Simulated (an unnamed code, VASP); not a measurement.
How long does HSE06 take for ZnCl2?

The system is a sheet of composition ZnCl2. A run at the HSE06 level (3 atoms, 6×6×1 k mesh) took 10 min in VASP, with 1 MPI rank on an Intel Xeon 6975P-C (Granite Rapids).

Cell: 3 atoms, edges of 3.602, 3.602 and 29.277 Å, angles of 90°, 90° and 120°. Single points with forces and stress, run with VASP 6.6.1. Settings: plane waves to 400 eV with PAW (Cl, Zn); a 6×6×1 k mesh; no spin polarisation.

Method  Gap (eV)  Largest force (eV/Å)  Wall time  Hardware
PBE     4.47      0.016                 33 s       1 MPI rank, Intel Xeon Platinum 8488C (Sapphire Rapids)
HSE06   5.98      0.146                 10 min     1 MPI rank, Intel Xeon 6975P-C (Granite Rapids)

No cost ratio is given, since the runs differ in hardware and settings. From PBE to HSE06 the gap goes from 4.47 to 5.98 eV. The time of HSE06 includes a first step with PBE, which took 21 s.

Another structure of this composition: 3 atoms, edges of 3.601, 3.601 and 29.099 Å, angles of 90°, 90° and 120°. Single points with forces, stress, bands on a path, DOS, Bader charges, populations and fields on a grid, run with the unnamed code. Settings: a 6×6×1 k mesh; no spin polarisation. Hardware for each run: 1 thread of an Arm Neoverse V2.

Method  Basis        Gap (eV)  Largest force (eV/Å)
PBE     PAW, 420 eV  4.47      0.002
r²SCAN  PAW, 500 eV  5.21      0.193

Each step of the HSE06 run was launched with:
    mpirun -np 1 vasp_std > vasp.out

Times are wall-clock times, each measured once on a shared host, where other jobs can slow it. The unnamed code was a development build of December 2026. Gaps are read on the k mesh, which can miss the band edges. The results hold for the settings shown, and need not be converged.
